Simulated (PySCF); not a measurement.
# C4H10OSi: results and run times by method

C4H10OSi (SMILES [SiH3]OCC1CC1) has 16 atoms, and is taken here as neutral and with spin multiplicity 1. An NMR calculation at the PBE0/pcSseg-1 level (159 basis functions) finished in 15 s in PySCF, on 1 thread of an Arm Neoverse V2. Every run below took under five minutes.

Neighbour distances include: Si–O 1.66 Å, C–O 1.41 Å, C–C 1.50 Å, Si–H 1.49 to 1.50 Å. NMR calculations, computed with PySCF 2.14.0 (with in-house routines). Settings: density fitting. Each one ran with 1 thread of an Arm Neoverse V2.
- CAM-B3LYP (pcSseg-2, 363 functions): 83 s; mean C shielding 157.3 ppm, mean H shielding 28.98 ppm, HOMO–LUMO gap 10.44 eV
- PBE0 (pcSseg-1, 159 functions; continuum solvent, chloroform): 15 s; mean C shielding 160.5 ppm, mean H shielding 28.90 ppm, HOMO–LUMO gap 8.49 eV

No cost ratio is given, since the runs differ in settings.

Each time is the wall time of a single run on a host shared with other jobs, which makes it rough. The results hold for the settings shown, and need not be converged.
